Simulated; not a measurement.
# The cost of calculations on Pd2O3

Pd2O3 has 5 atoms, and is taken here as neutral and with spin multiplicity 1. A run at the RPA@PBE/def2-TZVP level (173 basis functions) needed 5.5 s, on 4 threads of an Arm Neoverse V2, building on an earlier run. Every run below took under ten seconds.

Neighbour distances: Pd–Pd 2.52 Å, Pd–O 1.84 to 1.98 Å, O–O 1.24 Å. Single points, computed with an electronic-structure code. Settings: def2-TZVP (173 functions); no search from other starts; core potential; started from an earlier run. Hardware for each run: 4 threads of an Arm Neoverse V2.

| Method | Energy (hartree) | Correlation energy (hartree) | HOMO–LUMO gap (eV) | Dipole (D) | Wall time | Notes |
| --- | --- | --- | --- | --- | --- | --- |
| PBE-D4 | −481.23723 | – | 0.70 | 4.23 | 2.2 s | also forces |
| r²SCAN-D4 | −481.36863 | – | 0.95 | – | 4.0 s |  |
| B3LYP-D4 | −481.44933 | – | 2.47 | – | 2.8 s |  |
| LC-ωPBE | −481.19025 | – | 6.93 | – | 3.9 s |  |
| PBE0-D4 | −481.08668 | – | 2.83 | – | 3.1 s |  |
| RPA@PBE | −480.75603 | −2.53314 | – | – | 5.5 s | 3 frozen orbitals |

No ratio to PBE-D4 is drawn for the higher levels, since the runs differ in settings.

The RPA@PBE run was launched with `dft run in.yaml --threads 4 --pin off --events-out ev --progress --plain --max-ram 4787MiB`.

Times are wall-clock times, each measured once on a host shared with other jobs, which makes it rough. The times of the program are those of a development build of December 2026. Results belong to these settings; their convergence is not shown here.
